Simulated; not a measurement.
# The cost of calculations on B3Bi2

B3Bi2 has 5 atoms, and is taken here with a charge of −1 and with spin multiplicity 1. A run at the PBE0-D4/def2-SVPD level (124 basis functions) took 1.9 s, on 4 threads of an Arm Neoverse V2.

Neighbour distances: Bi–Bi 3.03 Å, B–Bi 2.29 to 2.79 Å, B–B 1.54 to 1.77 Å. Single points, computed with an electronic-structure code. Settings: core potential. Hardware for each run: 4 threads of an Arm Neoverse V2.

| Method | Basis | Energy (hartree) | Wall time | Notes |
| --- | --- | --- | --- | --- |
| LDA | def2-TZVPPD | −502.45693 | 2.2 s |  |
| PBE-D4 | def2-TZVPPD | −503.76077 | 4.2 s |  |
| r²SCAN-D4 | def2-TZVPPD | −503.95508 | 9.0 s |  |
| B3LYP-D4 | def2-TZVPPD | −503.95568 | 4.7 s |  |
| PBE0-D4 | def2-SVPD (124 functions) | −503.61471 | 1.9 s |  |
| ωB97M-V | def2-TZVPPD | −503.62386 | 18 s |  |
| B2PLYP | def2-TZVPPD | −503.27400 | 9.4 s | 11 frozen orbitals |

On like hardware and at like settings, r²SCAN-D4/def2-TZVPPD took about 2.1 times as long as PBE-D4/def2-TZVPPD, ωB97M-V/def2-TZVPPD about 4.3 times and B2PLYP/def2-TZVPPD about 2.2 times. No ratio to PBE-D4/def2-TZVPPD is drawn for PBE0-D4/def2-SVPD, since the runs differ in settings.

The PBE0-D4/def2-SVPD run was launched with `dft run input.yaml --threads 4 --pin off --max-ram 10240MiB --backend cpu --events-out ev --progress --plain --runs-dir out`.

Times are wall-clock times, each measured once on a host shared with other jobs, which makes it rough. The times of the program are those of a development build of December 2026. Unless noted, its times include a search for a lower state from other starts. The results hold for the settings shown, and need not be converged.
